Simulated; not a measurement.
# Timings for C2H3BS: PBE, CCSD(T) and more

C2H3BS (SMILES C#CBS) has 7 atoms, and is taken here as neutral and with spin multiplicity 1. A run at the CCSD(T)/def2-TZVPP level (177 basis functions) took 24 s, on 2 threads of an Arm Neoverse V2. Every run below took under a minute.

Neighbour distances include: B–S 1.78 Å, C–C 1.21 Å, B–C 1.51 Å, S–H 1.34 Å. Single points, computed with an electronic-structure code. Settings: def2-TZVPP (177 functions). Each run used 2 threads of an Arm Neoverse V2.

| Method | Energy (hartree) | Correlation energy (hartree) | HOMO–LUMO gap (eV) | Wall time | Notes |
| --- | --- | --- | --- | --- | --- |
| PBE-D4 | −500.75791 | – | – | 1.3 s |  |
| r²SCAN-D4 | −500.97885 | – | – | 3.2 s |  |
| B3LYP-D4 | −501.10721 | – | – | 1.9 s |  |
| PBE0-D4 | −500.79975 | – | 6.12 | 1.9 s |  |
| ωB97M-V | −501.00408 | – | – | 6.0 s |  |
| CCSD(T) | −500.35676 | −0.63750 | – | 24 s | 8 frozen orbitals |

At the same numerical settings on the same kind of machine, r²SCAN-D4 took about 2.4 times as long as PBE-D4, ωB97M-V about 4.6 times and CCSD(T) about 18 times.

The CCSD(T) run was launched with `dft run in.yaml --threads 2 --pin off --events-out ev --progress --plain --max-ram 4352MiB`.

Times are wall-clock times, each measured once on a host shared with other jobs, which makes it rough. The program was a development build of December 2026, and later builds may differ in speed. Unless noted, its times include a search for a lower state from other starts. Results belong to these settings; their convergence is not shown here.
